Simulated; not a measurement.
# GaSi2PH6: results and run times by method

GaSi2PH6 has 10 atoms, and is taken here as neutral and with spin multiplicity 1. A run at the r²SCAN-D4/def2-SVP level (116 basis functions) finished in 3.6 s, on 2 threads of an Arm Neoverse V2. Every run below took under ten seconds.

Neighbour distances: Si–P 2.11 to 2.22 Å, Ga–H 1.88 Å, Si–H 1.46 to 1.49 Å. No bond of normal length joins GaH and Si2PH5, which come within 2.98 Å. Single points, run with an electronic-structure code. Hardware for each run: 2 threads of an Arm Neoverse V2.
- r²SCAN-D4 (def2-SVP, 116 functions; no search from other starts): 3.6 s; energy −2848.10595 hartree, HOMO–LUMO gap 2.14 eV
- HF (STO-3G, 51 functions): 4.5 s; energy −2812.28956 hartree

No ratio is drawn from the two times, since the runs differ in settings.

The r²SCAN-D4/def2-SVP run was launched with `dft run input.yaml --threads 2 --pin off --max-ram 4350MiB --events-out events.jsonl --progress --plain --runs-dir runs`.

Times are wall-clock times, each measured once on a host shared with other jobs, which makes it rough. The times of the program are those of a development build of December 2026. Unless noted, its times include a search for a lower state from other starts. The results hold for the settings shown, and need not be converged.
